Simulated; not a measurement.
# What r²SCAN and CCSD(T) cost for CH4SSn

CH4SSn (SMILES [CH3][Sn]#[SH]) has 7 atoms, and is taken here as neutral and with spin multiplicity 1. A run at the CCSD(T)/def2-TZVP level (142 basis functions) finished in 46 s, on 1 thread of an Arm Neoverse V1. Every run below took under a minute.

Neighbour distances: Sn–S 2.51 Å, Sn–C 2.26 Å, S–H 1.37 Å, C–H 1.11 Å. Single points, computed with an electronic-structure code. Settings: core potential. Hardware for each run: 1 thread of an Arm Neoverse V1.

| Method | Basis | Energy (hartree) | Correlation energy (hartree) | HOMO–LUMO gap (eV) | Dipole (D) | Wall time | Notes |
| --- | --- | --- | --- | --- | --- | --- | --- |
| PBE0 | def2-TZVPD (175 functions) | −652.87674 | – | 4.12 | 2.16 | 9.0 s | also forces |
| CCSD(T) | def2-TZVP (142 functions) | −651.83878 | −0.70825 | – | – | 46 s | 10 frozen orbitals |

No cost ratio is given, since the runs differ in settings.

Another geometry was used too. Neighbour distances: Sn–S 2.44 Å, Sn–C 2.27 Å, S–H 1.32 Å, C–H 1.09 Å. Single point, run with an electronic-structure code. Settings: def2-SVP (78 functions); no search from other starts; core potential. r²SCAN-D4 took 2.0 s on 1 thread of an Arm Neoverse V1. Result: energy −652.89747 hartree.

The CCSD(T)/def2-TZVP run was launched with `dft run input.yaml --threads 1 --pin off --max-ram 2610MiB --events-out events.jsonl --progress --plain --runs-dir runs`.

Times are wall-clock times, each measured once on a host shared with other jobs, which makes it rough. The program was a development build of December 2026, and later builds may differ in speed. Unless noted, its times include a search for a lower state from other starts. The results hold for the settings shown, and need not be converged.
